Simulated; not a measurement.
# How long does r²SCAN take for CHBNSe?

CHBNSe (SMILES B=C=[N+]=[Se]) has 5 atoms, and is taken here with a charge of +1 and with spin multiplicity 1. A run at the r²SCAN-D4/def2-SVP level (79 basis functions) took 3.0 s, on 1 thread of an AMD EPYC (Zen 3). Every run below took under ten seconds.

Neighbour distances: N–Se 1.60 Å, C–N 1.21 Å, B–C 1.39 Å, B–H 1.14 Å. Single points, computed with an electronic-structure code. Hardware for each run: 1 thread of an AMD EPYC (Zen 3).
- r²SCAN-D4 (def2-SVP, 79 functions; no search from other starts): 3.0 s; energy −2519.01813 hartree, HOMO–LUMO gap 2.69 eV
- HF (STO-3G, 34 functions): 0.78 s; energy −2489.30568 hartree

No cost ratio is given, since the runs differ in settings.

The r²SCAN-D4/def2-SVP run was launched with `dft run input.yaml --threads 1 --pin off --max-ram 2610MiB --events-out events.jsonl --progress --plain --runs-dir runs`.

Times are wall-clock times, each measured once on a host shared with other jobs, which makes it rough. The program was a development build of December 2026, and later builds may differ in speed. Unless noted, its times include a search for a lower state from other starts. Results belong to these settings; their convergence is not shown here.
